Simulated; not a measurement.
# C3H8AlGeN at 3 levels of theory: results, times and hardware

C3H8AlGeN (SMILES [CH3][Al]([GeH3])[CH2]C#N) has 14 atoms, and is taken here as neutral and with spin multiplicity 1. A run at the CCSD(T)/def2-SVP level (146 basis functions) finished in 56 s, on 2 threads of an Intel Xeon at 2.7 GHz. Every run below took under a minute.

Neighbour distances include: Al–Ge 2.49 Å, Al–C 1.95 to 2.01 Å, C–N 1.16 Å, C–C 1.45 Å. Single points, run with an electronic-structure code. Each run used 2 threads of an Intel Xeon at 2.7 GHz.

| Method | Basis | Energy (hartree) | Correlation energy (hartree) | Wall time | Notes |
| --- | --- | --- | --- | --- | --- |
| MP2 | def2-TZVPP (326 functions) | −2491.09839 | −1.02468 | 27 s | 18 frozen orbitals |
| CCSD(T) | def2-SVP (146 functions) | −2490.47132 | −0.94150 | 56 s | 18 frozen orbitals |

No cost ratio is given, since the runs differ in settings.

Another geometry was used too. Neighbour distances include: Al–Ge 2.44 Å, Al–C 1.98 to 2.03 Å, C–N 1.15 Å, C–C 1.43 Å. Single point, run with an electronic-structure code. Settings: def2-SVP (146 functions); no search from other starts. r²SCAN-D4 took 4.2 s on 2 threads of an Intel Xeon at 2.7 GHz. Result: energy −2492.70269 hartree, HOMO–LUMO gap 4.35 eV.

The CCSD(T)/def2-SVP run was launched with `dft run input.yaml --threads 2 --pin off --max-ram 5220MiB --events-out events.jsonl --progress --plain --runs-dir runs`.

Each time is the wall time of a single run on a host shared with other jobs, which makes it rough. The times of the program are those of a development build of December 2026. Unless noted, its times include a search for a lower state from other starts. Results belong to these settings; their convergence is not shown here.
